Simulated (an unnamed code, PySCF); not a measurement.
# C4H12NP: results and run times by method

C4H12NP (SMILES CC(C)P(C)N) has 18 atoms, and is taken here as neutral and with spin multiplicity 1. A run at the CCSD(T)/def2-SVP level (148 basis functions) needed 32 s in the unnamed code, on 4 threads of an Arm Neoverse V1.

Neighbour distances include: P–N 1.72 Å, C–P 1.85 to 1.87 Å, C–C 1.52 Å, N–H 1.01 to 1.02 Å. Single points, run with the unnamed code. Each run used 4 threads of an Arm Neoverse V1.

| Method | Basis | Energy (hartree) | Correlation energy (hartree) | Wall time | Notes |
| --- | --- | --- | --- | --- | --- |
| MP2 | def2-TZVPP (365 functions) | −554.83733 | −1.08474 | 11 s | 10 frozen orbitals |
| CCSD(T) | def2-SVP (148 functions) | −554.37599 | −0.98576 | 32 s | 10 frozen orbitals |

No ratio is drawn from the two times, since the runs differ in settings.

Another geometry was used too. Neighbour distances include: P–N 1.73 Å, C–P 1.85 to 1.88 Å, C–C 1.52 to 1.53 Å, N–H 1.02 Å. NMR calculation with field gradients, run with PySCF 2.14.0 (with in-house routines). Settings: pcSseg-1 (169 functions); density fitting; PBE0. Result: mean C shielding 161.1 ppm, mean H shielding 30.76 ppm, HOMO–LUMO gap 6.79 eV.

Another geometry was used too. Neighbour distances include: P–N 1.73 Å, C–P 1.85 to 1.88 Å, C–C 1.52 Å, N–H 1.02 Å. Single point, computed with the unnamed code. Settings: def2-SVP (148 functions); no search from other starts. r²SCAN-D4 took 2.2 s on 4 threads of an Arm Neoverse V1. Result: energy −555.33648 hartree.

The CCSD(T)/def2-SVP run was launched with `dft run input.yaml --threads 4 --pin off --max-ram 7830MiB --events-out events.jsonl --progress --plain --runs-dir runs`.

Times are wall-clock times, each measured once on a shared host, where other jobs can slow it. The unnamed code was a development build of December 2026, and later builds may differ in speed. Unless noted, its times include a search for a lower state from other starts. Results belong to these settings; their convergence is not shown here.
